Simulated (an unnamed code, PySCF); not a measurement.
VNH3O2Cl at 2 levels of theory: results, times and hardware

VNH3O2Cl has 8 atoms, and is taken here with a charge of +1 and with spin multiplicity 2. A run at the MP2/6-31G* level (100 basis functions) needed 17 s in PySCF, on 1 thread of an Arm Neoverse V1.

Neighbour distances include: V–Cl 2.17 Å, V–O 1.55 to 1.77 Å, V–N 1.81 Å, O–H 0.96 Å. Single point with forces, run with the unnamed code. Settings: def2-mTZVPP (147 functions); restricted open-shell; ωB97. Result: energy −1611.04115 hartree.

The geometry is the same as above. Single point, computed with PySCF 2.14.0. Settings: 6-31G* (100 functions); unrestricted. MP2 (13 frozen orbitals) took 17 s on 1 thread of an Arm Neoverse V1. Result: energy −1609.00144 hartree, correlation energy −1.15187 hartree.

The MP2/6-31G* run was launched with:
    OMP_NUM_THREADS=1 python job.py

Times are wall-clock times, each measured once on a shared host, where other jobs can slow it. The results hold for the settings shown, and need not be converged.
